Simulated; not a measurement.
# How long does PBE0 take for CH4BOSi?

CH4BOSi (SMILES BC([O-])=[SiH2]) has 8 atoms, and is taken here with a charge of −1 and with spin multiplicity 1. A geometry optimisation at the PBE0-D4/def2-TZVPD level (193 basis functions) needed 3.7 min, on 2 threads of an Arm Neoverse V1. Every run below took under five minutes.

Neighbour distances at the start include: Si–C 1.83 Å, C–O 1.29 Å, B–C 1.52 Å, Si–H 1.47 Å. Geometry optimisations, run with an electronic-structure code.

| Method | Basis | Energy (hartree) | Wall time | Hardware | Notes |
| --- | --- | --- | --- | --- | --- |
| B3LYP-D4 | def2-SVP (80 functions) | −429.91229 | 49 s | 2 threads, AMD EPYC 9B45 (Zen 5) | unrestricted |
| PBE0-D4 | def2-TZVPD (193 functions) | −429.86062 | 3.7 min | 2 threads, Arm Neoverse V1 |  |

No ratio is drawn from the two times, since the runs differ in hardware and settings.

The PBE0-D4/def2-TZVPD run was launched with `dft run in.yaml --threads 2 --pin off --events-out ev --progress --plain --max-ram 4352MiB`.

Times are wall-clock times, each measured once on a shared host, where other jobs can slow it. The program was a development build of December 2026, and later builds may differ in speed. Unless noted, its times include a search for a lower state from other starts. The results hold for the settings shown, and need not be converged.
